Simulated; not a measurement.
# The cost of calculations on Zr2N2

Zr2N2 has 4 atoms, and is taken here as neutral and with spin multiplicity 1. A run at the RPA@PBE/def2-TZVP level (142 basis functions) took 4.6 s, on 4 threads of an Arm Neoverse V1, building on an earlier run. Every run below took under ten seconds.

Neighbour distances: Zr–Zr 2.74 Å, Zr–N 1.90 Å. Single points, computed with an electronic-structure code. Settings: def2-TZVP (142 functions); no search from other starts; core potential; started from an earlier run. Hardware for each run: 4 threads of an Arm Neoverse V1.

| Method | Energy (hartree) | Correlation energy (hartree) | HOMO–LUMO gap (eV) | Wall time | Notes |
| --- | --- | --- | --- | --- | --- |
| LDA | −202.62371 | – | 0.70 | 0.90 s |  |
| PBE-D4 | −203.60889 | – | 0.68 | 1.9 s | also forces |
| r²SCAN-D4 | −203.66361 | – | 0.75 | 3.5 s |  |
| HF | −201.94432 | – | 3.75 | 0.75 s |  |
| HSE06-D4 | −203.51760 | – | 0.90 | 1.8 s |  |
| LC-ωPBE | −203.55052 | – | 4.24 | 4.5 s |  |
| PBE0-D4 | −203.52200 | – | 1.56 | 1.7 s |  |
| PBE-QIDH | −203.37052 | – | – | 3.6 s | 2 frozen orbitals |
| MP2 | −203.07489 | −1.13057 | – | 2.3 s | 2 frozen orbitals |
| RPA@PBE | −203.40789 | −1.53228 | – | 4.6 s | 2 frozen orbitals |

No ratio to PBE-D4 is drawn for the higher levels, since the runs differ in settings.

The RPA@PBE run was launched with `dft run in.yaml --threads 4 --pin off --events-out ev --progress --plain --max-ram 3916MiB`.

Each time is the wall time of a single run on a shared host, where other jobs can slow it. The program was a development build of December 2026, and later builds may differ in speed. The results hold for the settings shown, and need not be converged.
